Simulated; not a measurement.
# How long does r²SCAN take for BSiSbH?

BSiSbH (SMILES [B]#[Sb]=[SiH-]) has 4 atoms, and is taken here with a charge of −1 and with spin multiplicity 1. A run at the r²SCAN-D4/def2-SVPD level (84 basis functions) took 1.1 s, on 1 thread of an Intel Xeon 6975P-C (Granite Rapids).

Neighbour distances: Si–Sb 2.53 Å, B–Sb 2.07 Å, Si–H 1.45 Å. Single points, run with an electronic-structure code. Each run used 1 thread of an Intel Xeon 6975P-C (Granite Rapids).
- r²SCAN-D4 (def2-SVPD, 84 functions; no search from other starts; core potential): 1.1 s; energy −555.02141 hartree, HOMO–LUMO gap 0.97 eV
- HF (STO-3G, 42 functions): 0.28 s; energy −6561.54717 hartree

No cost ratio is given, since the runs differ in settings.

The r²SCAN-D4/def2-SVPD run was launched with `dft run input.yaml --threads 1 --pin off --max-ram 2610MiB --events-out events.jsonl --progress --plain --runs-dir runs`.

Each time is the wall time of a single run on a shared host, where other jobs can slow it. The program was a development build of December 2026, and later builds may differ in speed. Unless noted, its times include a search for a lower state from other starts. The results hold for the settings shown, and need not be converged.
